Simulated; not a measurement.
# The cost of calculations on LaTl3

The system is a crystal of composition LaTl3. A run at the r²SCAN level (4 atoms, 10×10×10 k mesh) took 83 s, on 1 thread of an Arm Neoverse N1. Every run below took under five minutes.

Starting cell: 4 atoms, space group I4/mmm, edges of 6.573 Å, angles of 131.8°, 131.8° and 70.5°, 38.62 Å³ per atom. Relaxation of cell and atoms, run with an electronic-structure code. Settings: plane waves to 420 eV with PAW; a 5×5×5 k mesh; no spin polarisation. PBE took 41 s on 1 thread of an Arm Neoverse N1. Result: relaxed volume 30.13 Å³/atom, no gap.

Another cell: 4 atoms, space group I4/mmm, edges of 6.143 Å, angles of 133.5°, 133.5° and 67.9°, 29.97 Å³ per atom. Single point with forces and stress, computed with an electronic-structure code. Settings: plane waves to 500 eV with PAW; a 10×10×10 k mesh; no spin polarisation. r²SCAN took 83 s on 1 thread of an Arm Neoverse N1. Result: no gap, pressure −1.2 GPa.

The r²SCAN run was launched with `dft run input.yaml --threads 1 --pin off --max-ram 2560MiB --backend cpu --events-out ev --progress --plain --runs-dir out`.

Each time is the wall time of a single run on a shared host, where other jobs can slow it. The program was a development build of December 2026, and later builds may differ in speed. Results belong to these settings; their convergence is not shown here.
